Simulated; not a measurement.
# Timings for GaNHOF: HF and r²SCAN

GaNHOF has 5 atoms, and is taken here as neutral and with spin multiplicity 1. A run at the r²SCAN-D4/def2-SVP level (79 basis functions) took 5.4 s, on 1 thread of an AMD EPYC (Zen 3). Every run below took under ten seconds.

Neighbour distances: Ga–F 1.80 Å, N–O 1.15 Å. No bond of normal length joins GaF, NO and H, which come within 1.51 Å. Single points, computed with an electronic-structure code. Each run used 1 thread of an AMD EPYC (Zen 3).

| Method | Basis | Energy (hartree) | HOMO–LUMO gap (eV) | Wall time | Notes |
| --- | --- | --- | --- | --- | --- |
| r²SCAN-D4 | def2-SVP (79 functions) | −2154.58986 | 1.13 | 5.4 s | no search from other starts |
| HF | STO-3G (34 functions) | −2126.76861 | – | 3.6 s |  |

No cost ratio is given, since the runs differ in settings. A busy host probably lengthened the run of HF/STO-3G.

The r²SCAN-D4/def2-SVP run was launched with `dft run input.yaml --threads 1 --pin off --max-ram 2610MiB --events-out events.jsonl --progress --plain --runs-dir runs`.

Each time is the wall time of a single run on a shared host, where other jobs can slow it. The program was a development build of December 2026, and later builds may differ in speed. Unless noted, its times include a search for a lower state from other starts. Results belong to these settings; their convergence is not shown here.
